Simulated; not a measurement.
The cost of calculations on CH5GaO2

CH5GaO2 has 9 atoms, and is taken here with a charge of +1 and with spin multiplicity 2. A run at the CCSD(T)/3-21G level (60 basis functions) needed 26 s, on 1 thread of an Arm Neoverse N1. Every run below took under a minute.

Neighbour distances: Ga–O 1.79 Å, Ga–C 1.94 Å, O–H 0.96 Å, C–H 1.09 Å. Single points, run with an electronic-structure code. Settings: 3-21G (60 functions); unrestricted. Hardware for each run: 1 thread of an Arm Neoverse N1.

Method   Energy (hartree)  Correlation energy (hartree)  Wall time  Notes
MP2      −2103.40778       −0.33886                      11 s       12 frozen orbitals
CCSD     −2103.44071       −0.37179                      23 s       12 frozen orbitals
CCSD(T)  −2103.45250       −0.38358                      26 s       12 frozen orbitals

No ratio to MP2 is drawn for CCSD or CCSD(T), because of searches for a lower state. MP2 gives 88 % of the correlation energy of CCSD(T). The T1 diagnostic reaches 0.054, so coupled cluster is less dependable here than usual.

Neighbour distances: Ga–O 1.79 Å, Ga–C 1.94 Å, O–H 0.96 Å, C–H 1.09 Å. Single points, run with an electronic-structure code. Settings: unrestricted. Each run used 4 threads of an Intel Xeon Platinum 8488C (Sapphire Rapids).

Method           Basis                        Energy (hartree)  Wall time  Notes
wPBEh            6-31G (64 functions)         −2115.25251       5.0 s      also forces
r²SCAN50-D3(BJ)  def2-mTZVPP (128 functions)  −2115.94356       30 s

No ratio is drawn from the two times, since the runs differ in settings.

The CCSD(T)/3-21G run was launched with:
    dft run job.yaml --threads 1 --pin off --max-ram 2610MiB --events-out events.jsonl --progress --plain --runs-dir runs

Times are wall-clock times, each measured once on a host shared with other jobs, which makes it rough. The times of the program are those of a development build of December 2026. Unless noted, its times include a search for a lower state from other starts. The results hold for the settings shown, and need not be converged.
